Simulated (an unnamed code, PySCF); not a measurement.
# Timings for C4H8BNO: r²SCAN, CCSD(T) and more

C4H8BNO (SMILES C=C1COB(N)C1) has 15 atoms, and is taken here as neutral and with spin multiplicity 1. A run at the CCSD(T)/def2-SVP level (138 basis functions) needed 18 s in the unnamed code, on 4 threads of an Arm Neoverse V2.

Neighbour distances include: C–O 1.43 Å, B–O 1.38 Å, C–C 1.34 to 1.52 Å, B–N 1.40 Å. Single points, run with the unnamed code. Hardware for each run: 4 threads of an Arm Neoverse V2.

| Method | Basis | Energy (hartree) | Correlation energy (hartree) | Wall time | Notes |
| --- | --- | --- | --- | --- | --- |
| MP2 | def2-TZVPP (329 functions) | −311.52030 | −1.19191 | 5.4 s | 7 frozen orbitals |
| CCSD(T) | def2-SVP (138 functions) | −311.03681 | −1.05963 | 18 s | 7 frozen orbitals |

No cost ratio is given, since the runs differ in settings.

Another geometry was used too. Neighbour distances include: C–O 1.41 Å, B–O 1.37 Å, C–C 1.32 to 1.51 Å, B–N 1.39 Å. NMR calculation with field gradients and fields on a grid, run with PySCF 2.14.0 (with in-house routines). Settings: pcSseg-1 (159 functions); density fitting; PBE0. Result: mean C shielding 93.8 ppm, mean H shielding 27.94 ppm, HOMO–LUMO gap 7.17 eV.

Neighbour distances include: C–O 1.41 Å, B–O 1.37 Å, C–C 1.32 to 1.51 Å, B–N 1.39 Å. Single point, computed with the unnamed code. Settings: def2-SVP (138 functions); no search from other starts. r²SCAN-D4 took 1.5 s on 4 threads of an Arm Neoverse V2. Result: energy −311.72998 hartree.

The CCSD(T)/def2-SVP run was launched with `dft run input.yaml --threads 4 --pin off --max-ram 7830MiB --events-out events.jsonl --progress --plain --runs-dir runs`.

Each time is the wall time of a single run on a shared host, where other jobs can slow it. The times of the unnamed code are those of a development build of December 2026. Unless noted, its times include a search for a lower state from other starts. Results belong to these settings; their convergence is not shown here.
